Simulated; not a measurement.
How long does CCSD(T) take for HfGe2Si7H13OCl3?

HfGe2Si7H13OCl3 has 27 atoms, and is taken here as neutral and with spin multiplicity 1. A run at the CCSD(T)/def2-SVP level (286 basis functions) finished in 20 s, on one NVIDIA H100 GPU and 11 threads of an AMD EPYC 7R13 (Zen 3). Every run below took under a minute.

Neighbour distances include: Hf–Ge 3.51 Å, Hf–Cl 2.35 Å, Hf–O 1.89 Å, Ge–Ge 2.46 Å. Single points, computed with an electronic-structure code. Settings: core potential. Hardware for each run: one NVIDIA H100 GPU and 11 threads of an AMD EPYC 7R13 (Zen 3).

Method     Basis                     Energy (hartree)  Dipole (D)  Wall time  Notes
LDA        def2-TZVPP                −7673.14721       3.68        4.5 s      also forces
PBE-D4     def2-TZVPP                −7690.46452       3.49        5.1 s      also forces
B97M-V     def2-TZVPP                −7691.07217       3.17        7.0 s      also forces
r²SCAN-D4  def2-TZVPP                −7692.44146       3.58        5.7 s      also forces
B3LYP-D4   def2-TZVPP                −7693.07964       3.52        6.0 s      also forces
PBE0-D4    def2-TZVPP                −7690.85084       3.51        5.9 s      also forces
ωB97M-V    def2-TZVPP                −7692.15087       3.47        11 s       also forces
PBE-QIDH   def2-TZVPP                −7689.21281       –           9.0 s
MP2        def2-TZVPP                −7684.72654       –           5.7 s
CCSD(T)    def2-SVP (286 functions)  −7682.57844       –           20 s

No ratio to PBE-D4/def2-TZVPP is drawn for the higher levels, because of different settings or a GPU on a shared host.

Each time is the wall time of a single run on a host shared with other jobs, which makes it rough. Other jobs may have used the GPU too. The times of the program are those of a development build of December 2026. Unless noted, its times include a search for a lower state from other starts. Results belong to these settings; their convergence is not shown here.
